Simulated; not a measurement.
# How long does CCSD(T) take for C3H6ClFSi?

C3H6ClFSi (SMILES C[SiH2]C(Cl)=CF) has 12 atoms, and is taken here as neutral and with spin multiplicity 1. A run at the CCSD(T)/def2-TZVPP level (292 basis functions) finished in 6.0 s, on one NVIDIA H100 GPU and 2 threads of an AMD EPYC 7R13 (Zen 3). Every run below took under ten seconds.

Neighbour distances include: C–Cl 1.74 Å, Si–C 1.86 to 1.87 Å, C–F 1.33 Å, C–C 1.33 Å. Single points, run with an electronic-structure code. Hardware for each run: one NVIDIA H100 GPU and 2 threads of an AMD EPYC 7R13 (Zen 3).

| Method | Basis | Energy (hartree) | Correlation energy (hartree) | HOMO–LUMO gap (eV) | Dipole (D) | Wall time | Notes |
| --- | --- | --- | --- | --- | --- | --- | --- |
| PBE-D4 | def2-TZVPP (292 functions) | −966.97694 | – | 4.61 | 0.73 | 2.4 s | also forces |
| r²SCAN-D4 | def2-TZVPP (292 functions) | −967.39220 | – | 5.01 | 0.74 | 2.6 s | also forces |
| PBE0-D4 | def2-TZVPP (292 functions) | −967.05442 | – | 6.77 | – | 2.0 s |  |
| ωB97M-V | def2-TZVPP (292 functions) | −967.43258 | – | 11.02 | 0.68 | 5.5 s | also forces |
| ωB97X-V | def2-TZVPP (292 functions) | −967.37859 | – | 11.27 | – | 4.0 s |  |
| B2PLYP | def2-TZVPP (292 functions) | −967.14537 | – | – | – | 4.7 s | 14 frozen orbitals |
| MP2 | def2-QZVPP (548 functions) | −966.22862 | −1.13789 | – | – | 6.5 s | 14 frozen orbitals |
| CCSD(T) | def2-TZVPP (292 functions) | −966.21352 | −1.15397 | – | – | 6.0 s | 14 frozen orbitals |

No ratio to PBE-D4/def2-TZVPP is drawn for the higher levels, because of different settings or a GPU on a shared host.

The CCSD(T)/def2-TZVPP run was launched with `dft run in.yaml --threads 2 --pin off --events-out ev --progress --plain --max-ram 22528MiB --backend cuda --devices 0, --max-vram 18GiB`.

Times are wall-clock times, each measured once on a host shared with other jobs, which makes it rough. Other jobs may have used the GPU too. The times of the program are those of a development build of December 2026. Unless noted, its times include a search for a lower state from other starts. Results belong to these settings; their convergence is not shown here.
